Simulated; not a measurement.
# The cost of calculations on CS2Si

CS2Si (SMILES C1#S2=[Si]1S2) has 4 atoms, and is taken here as neutral and with spin multiplicity 1. A run at the r²SCAN-D4/def2-SVP level (68 basis functions) finished in 1.7 s, on 1 thread of an Arm Neoverse V2. Every run below took under ten seconds.

Neighbour distances: S–S 2.10 Å, Si–S 2.35 to 2.61 Å, C–S 1.65 Å, Si–C 1.89 Å. Single points, run with an electronic-structure code. Hardware for each run: 1 thread of an Arm Neoverse V2.
- r²SCAN-D4 (def2-SVP, 68 functions; no search from other starts): 1.7 s; energy −1123.37288 hartree
- HF (STO-3G, 32 functions): 0.16 s; energy −1109.16598 hartree

No cost ratio is given, since the runs differ in settings.

The r²SCAN-D4/def2-SVP run was launched with `dft run input.yaml --threads 1 --pin off --max-ram 2610MiB --events-out events.jsonl --progress --plain --runs-dir runs`.

Times are wall-clock times, each measured once on a shared host, where other jobs can slow it. The program was a development build of December 2026, and later builds may differ in speed. Unless noted, its times include a search for a lower state from other starts. The results hold for the settings shown, and need not be converged.
